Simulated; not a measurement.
# How long does PBE0 take for CAuBrO?

CAuBrO has 4 atoms, and is taken here as neutral and with spin multiplicity 3, which need not be its ground state. A run at the PBE0-D4/def2-TZVP level (150 basis functions) finished in 43 s, on 4 threads of an Arm Neoverse N1. Every run below took under five minutes.

Neighbour distances: Au–Br 2.37 Å, Au–C 1.90 Å, C–O 1.14 Å. Single points, run with an electronic-structure code. Settings: def2-TZVP (150 functions); unrestricted; no search from other starts; core potential. Each run used 4 threads of an Arm Neoverse N1.

| Method | Energy (hartree) | Wall time | Notes |
| --- | --- | --- | --- |
| PBE-D4 | −2822.72557 | 70 s | started from an earlier run |
| r²SCAN-D4 | −2823.17156 | 49 s | started from an earlier run |
| PBE0-D4 | −2822.75213 | 43 s |  |

No ratio to PBE-D4 is drawn for r²SCAN-D4 or PBE0-D4, because of different settings or a start from an earlier run.

The PBE0-D4 run was launched with `dft run in.yaml --threads 4 --pin off --events-out ev --progress --plain --max-ram 3916MiB`.

Each time is the wall time of a single run on a host shared with other jobs, which makes it rough. The program was a development build of December 2026, and later builds may differ in speed. The results hold for the settings shown, and need not be converged.
